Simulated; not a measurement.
# InAlBBrF: results and run times by method

InAlBBrF has 5 atoms, and is taken here with a charge of +1 and with spin multiplicity 1. A run at the r²SCAN-D4/def2-SVP level (104 basis functions) needed 2.0 s, on 2 threads of an Arm Neoverse V1.

Neighbour distances: Al–Br 2.25 Å, Al–B 2.10 Å, B–F 1.36 Å. No bond of normal length joins AlBBrF and In, which come within 2.69 Å. Single points, computed with an electronic-structure code. Hardware for each run: 2 threads of an Arm Neoverse V1.

| Method | Basis | Energy (hartree) | Wall time | Notes |
| --- | --- | --- | --- | --- |
| r²SCAN-D4 | def2-SVP (104 functions) | −3130.69432 | 2.0 s | no search from other starts; core potential |
| HF | STO-3G (64 functions) | −8588.82503 | 0.85 s |  |

No cost ratio is given, since the runs differ in settings.

The r²SCAN-D4/def2-SVP run was launched with `dft run input.yaml --threads 2 --pin off --max-ram 4350MiB --events-out events.jsonl --progress --plain --runs-dir runs`.

Times are wall-clock times, each measured once on a host shared with other jobs, which makes it rough. The times of the program are those of a development build of December 2026. Unless noted, its times include a search for a lower state from other starts. The results hold for the settings shown, and need not be converged.
